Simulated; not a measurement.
# TiH2OCl3F at 2 levels of theory: results, times and hardware

TiH2OCl3F has 8 atoms, and is taken here as neutral and with spin multiplicity 1. A geometry optimisation at the B3LYP-D4/def2-SVP level (123 basis functions) took 36 s, on 4 threads of an Arm Neoverse V1. Every run below took under a minute.

Neighbour distances at the start: Ti–Cl 2.17 to 2.18 Å, Ti–O 1.86 Å, F–H 0.93 Å, O–H 0.97 Å. No bond of normal length joins TiHOCl3 and HF, which come within 2.20 Å. Geometry optimisation, computed with an electronic-structure code. Settings: def2-SVP (123 functions). B3LYP-D4 took 36 s on 4 threads of an Arm Neoverse V1. Result: energy −2405.99376 hartree, dipole 3.28 D.

Neighbour distances at the start: Ti–Cl 2.19 to 2.33 Å, Ti–O 1.75 Å, F–H 0.93 Å, O–H 0.98 Å. No bond of normal length joins TiHOCl3 and HF, which come within 2.57 Å. Geometry optimisation, run with an electronic-structure code. Settings: def2-SVP (123 functions). PBE-D4 took 18 s on 4 threads of an Arm Neoverse V2. Result: energy −2404.98874 hartree, dipole 1.92 D.

The B3LYP-D4 run was launched with `dft run input.yaml --threads 4 --pin off --max-ram 5120MiB --backend cpu --events-out ev --progress --plain --runs-dir out`.

Each time is the wall time of a single run on a shared host, where other jobs can slow it. The times of the program are those of a development build of December 2026. Unless noted, its times include a search for a lower state from other starts. The results hold for the settings shown, and need not be converged.
